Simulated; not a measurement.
# The cost of calculations on CH6GeN

CH6GeN (SMILES [CH3][Ge][NH3+]) has 9 atoms, and is taken here with a charge of +1 and with spin multiplicity 1. A run at the CCSD(T)/def2-TZVP level (146 basis functions) finished in 27 s, on 2 threads of an Arm Neoverse V1. Every run below took under a minute.

Neighbour distances: Ge–N 2.18 Å, Ge–C 1.97 Å, N–H 1.03 Å, C–H 1.10 to 1.11 Å. Single points, run with an electronic-structure code. Hardware for each run: 2 threads of an Arm Neoverse V1.

| Method | Basis | Energy (hartree) | Correlation energy (hartree) | HOMO–LUMO gap (eV) | Wall time | Notes |
| --- | --- | --- | --- | --- | --- | --- |
| PBE0 | def2-TZVPD (182 functions) | −2172.88573 | – | 4.45 | 4.8 s | also forces |
| CCSD(T) | def2-TZVP (146 functions) | −2171.65144 | −0.65998 | – | 27 s | 11 frozen orbitals |

No cost ratio is given, since the runs differ in settings.

Another geometry was used too. Neighbour distances: Ge–N 2.21 Å, Ge–C 1.99 Å, N–H 1.02 Å, C–H 1.09 Å. Single point, run with an electronic-structure code. Settings: def2-SVP (90 functions); no search from other starts. r²SCAN-D4 took 1.4 s on 2 threads of an Arm Neoverse V1. Result: energy −2172.82308 hartree.

The CCSD(T)/def2-TZVP run was launched with `dft run input.yaml --threads 2 --pin off --max-ram 4350MiB --events-out events.jsonl --progress --plain --runs-dir runs`.

Each time is the wall time of a single run on a host shared with other jobs, which makes it rough. The program was a development build of December 2026, and later builds may differ in speed. Unless noted, its times include a search for a lower state from other starts. Results belong to these settings; their convergence is not shown here.
